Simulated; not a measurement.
# How long does CCSD(T) take for CH6SiSn?

CH6SiSn (SMILES [CH2]1[SiH2][SnH2]1) has 9 atoms, and is taken here as neutral and with spin multiplicity 1. A run at the CCSD(T)/def2-TZVPP level (207 basis functions) finished in 59 s, on 2 threads of an Intel Xeon Platinum 8488C (Sapphire Rapids). Every run below took under a minute.

Neighbour distances include: Sn–Si 2.47 Å, Sn–C 2.22 Å, Si–C 1.87 Å, Sn–H 1.70 Å. Single points, computed with an electronic-structure code. Settings: core potential. Each run used 2 threads of an Intel Xeon Platinum 8488C (Sapphire Rapids).

| Method | Basis | Energy (hartree) | Correlation energy (hartree) | HOMO–LUMO gap (eV) | Dipole (D) | Wall time | Notes |
| --- | --- | --- | --- | --- | --- | --- | --- |
| LDA | def2-TZVPP (207 functions) | −543.56779 | – | 3.62 | – | 1.1 s |  |
| revPBE-D4 | def2-TZVPP (207 functions) | −545.46625 | – | 3.67 | – | 1.7 s |  |
| B97M-V | def2-TZVPP (207 functions) | −545.40494 | – | 4.00 | – | 7.0 s |  |
| r²SCAN-D4 | def2-TZVPP (207 functions) | −545.50248 | – | 4.07 | 0.37 | 3.8 s | also forces |
| BHLYP-D4 | def2-TZVPP (207 functions) | −545.37956 | – | 6.96 | – | 2.6 s |  |
| HSE06-D4 | def2-TZVPP (207 functions) | −545.29874 | – | 4.61 | – | 2.7 s |  |
| PBE0-D4 | def2-TZVPP (207 functions) | −545.31038 | – | 5.36 | – | 2.6 s |  |
| B2PLYP | def2-TZVPP (207 functions) | −545.09647 | – | – | – | 4.9 s | 10 frozen orbitals |
| MP2 | def2-QZVPP (389 functions) | −544.48134 | −0.86730 | – | – | 16 s | 10 frozen orbitals |
| RPA@PBE | def2-TZVPP (207 functions) | −544.58609 | −1.03149 | – | – | 4.7 s | 10 frozen orbitals |
| CCSD(T) | def2-TZVPP (207 functions) | −544.29158 | −0.68996 | – | – | 59 s | 10 frozen orbitals |

At the same numerical settings on the same kind of machine, B2PLYP/def2-TZVPP took about 4.4 times as long as LDA/def2-TZVPP, RPA@PBE/def2-TZVPP about 4.2 times and CCSD(T)/def2-TZVPP about 53 times. No ratio to LDA/def2-TZVPP is drawn for r²SCAN-D4/def2-TZVPP or MP2/def2-QZVPP, since the runs differ in settings.

The CCSD(T)/def2-TZVPP run was launched with `dft run in.yaml --threads 2 --pin off --events-out ev --progress --plain --max-ram 4352MiB`.

Times are wall-clock times, each measured once on a host shared with other jobs, which makes it rough. The times of the program are those of a development build of December 2026. Unless noted, its times include a search for a lower state from other starts. The results hold for the settings shown, and need not be converged.
